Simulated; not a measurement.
# The cost of calculations on AlSiH5S

AlSiH5S (SMILES [AlH2][S][SiH3]) has 8 atoms, and is taken here as neutral and with spin multiplicity 1. A run at the CCSD(T)/def2-TZVPP level (196 basis functions) needed 20 s, on 2 threads of an Intel Xeon at 2.8 GHz. Every run below took under a minute.

Neighbour distances: Si–S 2.14 Å, Al–S 2.18 Å, Si–H 1.48 Å, Al–H 1.58 Å. Single points, run with an electronic-structure code. Each one ran with 2 threads of an Intel Xeon at 2.8 GHz.

| Method | Basis | Energy (hartree) | Correlation energy (hartree) | HOMO–LUMO gap (eV) | Dipole (D) | Wall time | Notes |
| --- | --- | --- | --- | --- | --- | --- | --- |
| LDA | def2-TZVPP (196 functions) | −929.55761 | – | 4.16 | – | 1.1 s |  |
| revPBE-D4 | def2-TZVPP (196 functions) | −933.02353 | – | 4.37 | – | 1.8 s |  |
| B97M-V | def2-TZVPP (196 functions) | −932.96979 | – | 4.80 | – | 6.5 s |  |
| r²SCAN-D4 | def2-TZVPP (196 functions) | −933.11362 | – | 4.88 | 0.80 | 3.5 s | also forces |
| HSE06-D4 | def2-TZVPP (196 functions) | −932.79870 | – | 5.43 | – | 2.7 s |  |
| PBE0-D4 | def2-TZVPP (196 functions) | −932.81972 | – | 6.19 | – | 2.4 s |  |
| r²SCANh-D4 | def2-TZVPP (196 functions) | −933.10908 | – | 5.56 | – | 3.7 s |  |
| PBE-QIDH | def2-TZVPP (196 functions) | −932.55742 | – | – | – | 4.1 s | 15 frozen orbitals |
| MP2 | def2-QZVPP (360 functions) | −931.82568 | −0.41761 | – | – | 13 s | 15 frozen orbitals |
| RPA@PBE | def2-TZVPP (196 functions) | −932.07327 | −0.73867 | – | – | 3.3 s | 15 frozen orbitals |
| CCSD(T) | def2-TZVPP (196 functions) | −931.83487 | −0.45421 | – | – | 20 s | 15 frozen orbitals |

On like hardware and at like settings, PBE-QIDH/def2-TZVPP took about 3.9 times as long as LDA/def2-TZVPP, RPA@PBE/def2-TZVPP about 3.2 times and CCSD(T)/def2-TZVPP about 19 times. No ratio to LDA/def2-TZVPP is drawn for r²SCAN-D4/def2-TZVPP or MP2/def2-QZVPP, since the runs differ in settings.

The CCSD(T)/def2-TZVPP run was launched with `dft run in.yaml --threads 2 --pin off --events-out ev --progress --plain --max-ram 4352MiB`.

Each time is the wall time of a single run on a shared host, where other jobs can slow it. The program was a development build of December 2026, and later builds may differ in speed. Unless noted, its times include a search for a lower state from other starts. Results belong to these settings; their convergence is not shown here.
